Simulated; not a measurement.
Ge2Si3C: results and run times by method

The system is a crystal of composition Ge2Si3C. A relaxation of cell and atoms at the r²SCAN level (12 atoms, 6×6×6 k mesh) finished in 3.3 min, on 2 threads of an Intel Xeon 6975P-C (Granite Rapids). Every run below took under five minutes.

Starting cell: 12 atoms, space group Cmc2_1, edges of 5.985, 6.284 and 6.284 Å, angles of 120°, 90° and 90°, 17.06 Å³ per atom. Relaxation of cell and atoms, run with an electronic-structure code. Settings: plane waves to 500 eV with PAW; a 6×6×6 k mesh; no spin polarisation. r²SCAN took 3.3 min on 2 threads of an Intel Xeon 6975P-C (Granite Rapids). Result: relaxed volume 16.76 Å³/atom, gap 1.10 eV.

Starting cell: 12 atoms, space group Cmc2_1, edges of 5.978, 6.280 and 6.280 Å, angles of 120°, 90° and 90°, 17.01 Å³ per atom. Relaxation of cell and atoms, run with an electronic-structure code. Settings: plane waves to 420 eV with PAW; a 6×6×6 k mesh; no spin polarisation. PBEsol took 4.7 min on 2 threads of an Arm Neoverse V1. Result: relaxed volume 16.66 Å³/atom, gap 0.87 eV.

The r²SCAN run was launched with:
    dft run input.yaml --threads 2 --pin off --max-ram 5120MiB --backend cpu --events-out ev --progress --plain --runs-dir out

Times are wall-clock times, each measured once on a host shared with other jobs, which makes it rough. The program was a development build of December 2026, and later builds may differ in speed. Gaps are read on the k mesh, which can miss the band edges. The results hold for the settings shown, and need not be converged.
